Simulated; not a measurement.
CH4ClFOSi at 11 levels of theory: results, times and hardware

CH4ClFOSi (SMILES FCO[SiH2]Cl) has 9 atoms, and is taken here as neutral and with spin multiplicity 1. A run at the CCSD(T)/def2-TZVPP level (233 basis functions) needed 1.8 min, on 4 threads of an Arm Neoverse V1. Every run below took under five minutes.

Neighbour distances include: Si–Cl 2.05 Å, Si–O 1.64 Å, C–F 1.37 Å, C–O 1.38 Å. Single points, computed with an electronic-structure code. Each run used 4 threads of an Arm Neoverse V1.

Method     Basis                       Energy (hartree)  Correlation energy (hartree)  HOMO–LUMO gap (eV)  Dipole (D)  Wall time  Notes
LDA        def2-TZVPP (233 functions)  −961.28204        –                             6.88                –           1.1 s
revPBE-D4  def2-TZVPP (233 functions)  −965.27393        –                             7.12                –           1.8 s
B97M-V     def2-TZVPP (233 functions)  −965.22273        –                             7.80                –           7.5 s
r²SCAN-D4  def2-TZVPP (233 functions)  −965.32019        –                             7.86                1.01        4.1 s      also forces
BHLYP-D4   def2-TZVPP (233 functions)  −965.39121        –                             11.61               –           2.7 s
HSE06-D4   def2-TZVPP (233 functions)  −964.96007        –                             8.62                –           2.8 s
PBE0-D4    def2-TZVPP (233 functions)  −964.98435        –                             9.40                –           2.6 s
B2PLYP     def2-TZVPP (233 functions)  −965.09058        –                             –                   –           4.5 s      13 frozen orbitals
MP2        def2-QZVPP (431 functions)  −964.22055        −1.04337                      –                   –           16 s       13 frozen orbitals
RPA@PBE    def2-TZVPP (233 functions)  −964.61978        −1.54128                      –                   –           4.1 s      13 frozen orbitals
CCSD(T)    def2-TZVPP (233 functions)  −964.18058        −1.03540                      –                   –           1.8 min    13 frozen orbitals

On like hardware and at like settings, B2PLYP/def2-TZVPP took about 4.1 times as long as LDA/def2-TZVPP, RPA@PBE/def2-TZVPP about 3.7 times and CCSD(T)/def2-TZVPP about 96 times. No ratio to LDA/def2-TZVPP is drawn for r²SCAN-D4/def2-TZVPP or MP2/def2-QZVPP, since the runs differ in settings.

The CCSD(T)/def2-TZVPP run was launched with:
    dft run in.yaml --threads 4 --pin off --events-out ev --progress --plain --max-ram 10444MiB

Times are wall-clock times, each measured once on a host shared with other jobs, which makes it rough. The program was a development build of December 2026, and later builds may differ in speed. Unless noted, its times include a search for a lower state from other starts. The results hold for the settings shown, and need not be converged.
